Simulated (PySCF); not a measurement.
# Timings for C3H5ClO2: PBE0 and B3LYP

C3H5ClO2 (SMILES COCC(=O)Cl) has 11 atoms, and is taken here as neutral and with spin multiplicity 1. A TDDFT calculation at the B3LYP/def2-SVPD level (173 basis functions) needed 14 s in PySCF, on 1 thread of an Arm Neoverse V2. Every run below took under a minute.

Neighbour distances: C–Cl 1.76 Å, C–O 1.19 to 1.44 Å, C–C 1.56 Å, C–H 1.10 to 1.28 Å. TDDFT calculation with polarisability, run with PySCF 2.14.0 (with in-house routines). Settings: def2-SVPD (173 functions); density fitting. B3LYP (5 singlets and 2 triplets) took 14 s on 1 thread of an Arm Neoverse V2. Result: lowest singlet excitation 4.80 eV, HOMO–LUMO gap 6.14 eV.

The geometry is the same as above. NMR calculation with field gradients, run with PySCF 2.14.0 (with in-house routines). Settings: pcSseg-1 (134 functions); density fitting. PBE0 took 9.2 s on 1 thread of an Arm Neoverse V2. Result: mean C shielding 64.8 ppm, mean H shielding 25.42 ppm, HOMO–LUMO gap 6.74 eV.

Each time is the wall time of a single run on a host shared with other jobs, which makes it rough. The results hold for the settings shown, and need not be converged.
